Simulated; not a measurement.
# Timings for CH5FGeOSi: r²SCAN, CCSD(T) and more

CH5FGeOSi (SMILES O=[CH][GeH2][SiH2]F) has 10 atoms, and is taken here as neutral and with spin multiplicity 1. A run at the CCSD(T)/def2-SVP level (117 basis functions) finished in 10 s, on 2 threads of an Intel Xeon 6975P-C (Granite Rapids). Every run below took under a minute.

Neighbour distances include: Ge–Si 2.39 Å, Ge–C 2.03 Å, Si–F 1.65 Å, C–O 1.21 Å. Single points, run with an electronic-structure code. Each run used 2 threads of an Intel Xeon 6975P-C (Granite Rapids).

| Method | Basis | Energy (hartree) | Correlation energy (hartree) | Wall time | Notes |
| --- | --- | --- | --- | --- | --- |
| MP2 | def2-TZVPP (253 functions) | −2580.53142 | −1.01594 | 5.1 s | 17 frozen orbitals |
| CCSD(T) | def2-SVP (117 functions) | −2579.75889 | −0.88253 | 10 s | 17 frozen orbitals |

No cost ratio is given, since the runs differ in settings.

Another geometry was used too. Neighbour distances include: Ge–Si 2.34 Å, Ge–C 2.00 Å, Si–F 1.61 Å, C–O 1.20 Å. Single point, computed with an electronic-structure code. Settings: def2-SVP (117 functions); no search from other starts. r²SCAN-D4 took 1.3 s on 2 threads of an Intel Xeon 6975P-C (Granite Rapids). Result: energy −2582.03903 hartree, HOMO–LUMO gap 3.46 eV.

The CCSD(T)/def2-SVP run was launched with `dft run input.yaml --threads 2 --pin off --max-ram 5220MiB --events-out events.jsonl --progress --plain --runs-dir runs`.

Times are wall-clock times, each measured once on a shared host, where other jobs can slow it. The times of the program are those of a development build of December 2026. Unless noted, its times include a search for a lower state from other starts. The results hold for the settings shown, and need not be converged.
